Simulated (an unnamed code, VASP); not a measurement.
# Rb2O: results and run times by method

The system is a periodic cell of composition Rb2O. A run at the G₀W₀@PBE level (3 atoms, 4×4×4 k mesh) needed 23 min in the unnamed code, on 2 threads of an Arm Neoverse N1.

Cell: 3 atoms, edges of 4.778 Å, angles of 59.8°, 25.60 Å³ per atom. Single points, run with the unnamed code. Settings: no spin polarisation. Each one ran with 2 threads of an Arm Neoverse N1.

| Method | Basis | k mesh | Gap (eV) | Pressure (GPa) | Wall time | Notes |
| --- | --- | --- | --- | --- | --- | --- |
| PBE | PAW, 420 eV | 6×6×6 | 1.49 | 1.4 | 4.1 s | also forces, stress and bands on a path |
| r²SCAN | PAW, 500 eV | 6×6×6 | 1.82 | 0.0 | 7.5 s | also forces, stress and bands on a path |
| HF | PAW, 420 eV | 4×4×4 | 9.55 | 2.1 | 72 s | also forces, stress and bands on a path |
| HSE06 | PAW, 420 eV | 4×4×4 | 2.68 | 0.3 | 62 s | also forces, stress and bands on a path |
| PBE0 | PAW, 420 eV | 4×4×4 | 3.40 | 0.2 | 60 s | also forces, stress and bands on a path |
| G₀W₀@PBE | PAW, 420 eV | 4×4×4 | 2.57 | – | 23 min | 569 empty bands; screening to 220 eV; contour deformation |

With matching settings and hardware, PBE0 took about 0.83 times as long as HF. A ratio under one can come from fewer iterations or a quieter host. No ratio to HF is drawn for G₀W₀@PBE, since the runs differ in settings. The 2.57 eV of G₀W₀@PBE is a quasiparticle gap; its starting point has 1.49 eV.

Another cell: 3 atoms, edges of 4.777 Å, angles of 59.8°, 25.61 Å³ per atom. Single points, run with the unnamed code. Settings: a 4×4×4 k mesh; no spin polarisation.

| Method | Basis | Gap (eV) | Pressure (GPa) | Correlation energy (eV/atom) | Wall time | Hardware | Notes |
| --- | --- | --- | --- | --- | --- | --- | --- |
| PBE | PAW, 420 eV | 1.49 | 1.4 | – | 0.87 s | 4 threads, Arm Neoverse N1 | also forces and stress |
| RPA@PBE | norm-conserving potentials, 1240 eV | – | – | −12.524 | 8.6 min | 1 × NVIDIA H100 + 2 threads, AMD EPYC 7R13 (Zen 3) | response to 233 eV, extrapolated |

No cost ratio is given, since the runs differ in hardware and settings.

Starting cell: 3 atoms, edges of 4.778 Å, angles of 59.8°, 25.60 Å³ per atom. Relaxation of cell and atoms, run with VASP 6.6.1. Settings: plane waves to 600 eV with PAW (O, Rb_sv); a 4×4×4 k mesh; no spin polarisation. HSE06 result: relaxed volume 25.98 Å³/atom, gap 2.63 eV.

Starting cell: 3 atoms, space group R-3m, edges of 6.958 Å, angles of 35.8°, 34.38 Å³ per atom. Relaxations of cell and atoms, run with the unnamed code. Settings: a 6×6×6 k mesh; no spin polarisation. Each run used 2 threads of an Arm Neoverse N1.

| Method | Basis | Relaxed volume (Å³/atom) | Gap (eV) | Wall time | Notes |
| --- | --- | --- | --- | --- | --- |
| PBEsol | PAW, 420 eV | 28.31 | 0.76 | 48 s |  |
| r²SCAN | PAW, 500 eV | 25.60 | 1.82 | 2.3 min | also fields on a grid |

No cost ratio is given, since the runs differ in settings.

The G₀W₀@PBE run was launched with `dft run input.yaml --threads 2 --pin off --max-ram 2211MiB --backend cpu --events-out ev --progress --plain --runs-dir out`.

Times are wall-clock times, each measured once on a shared host, where other jobs can slow it. Other jobs may have used the GPU too. The times of the unnamed code are those of a development build of December 2026. Gaps are read on the k mesh, which can miss the band edges. The results hold for the settings shown, and need not be converged.
